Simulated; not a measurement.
# The cost of calculations on In8Sb8H22

In8Sb8H22 has 38 atoms, and is taken here with a charge of +1 and with spin multiplicity 2. A run at the PBE0-D4/def2-SVP level (526 basis functions) finished in 17 s, on one NVIDIA H100 GPU and 2 threads of an AMD EPYC 7R13 (Zen 3). Every run below took under a minute.

Neighbour distances: In–Sb 2.85 to 2.95 Å, Sb–H 1.72 Å, In–H 1.73 to 1.75 Å. Single points, computed with an electronic-structure code. Settings: def2-SVP (526 functions); unrestricted; no search from other starts; density fitting; core potential. Hardware for each run: one NVIDIA H100 GPU and 2 threads of an AMD EPYC 7R13 (Zen 3).
- PBE-D4 (started from an earlier run): 8.0 s; energy −3456.26476 hartree
- PBE0-D4: 17 s; energy −3456.38406 hartree

No cost ratio is given, since the runs differ in settings.

The PBE0-D4 run was launched with `dft run in.yaml --threads 2 --pin off --events-out ev --progress --plain --max-ram 22528MiB --backend cuda --devices 0, --max-vram 18GiB`.

Each time is the wall time of a single run on a shared host, where other jobs can slow it. Other jobs may have used the GPU too. The program was a development build of December 2026, and later builds may differ in speed. The results hold for the settings shown, and need not be converged.
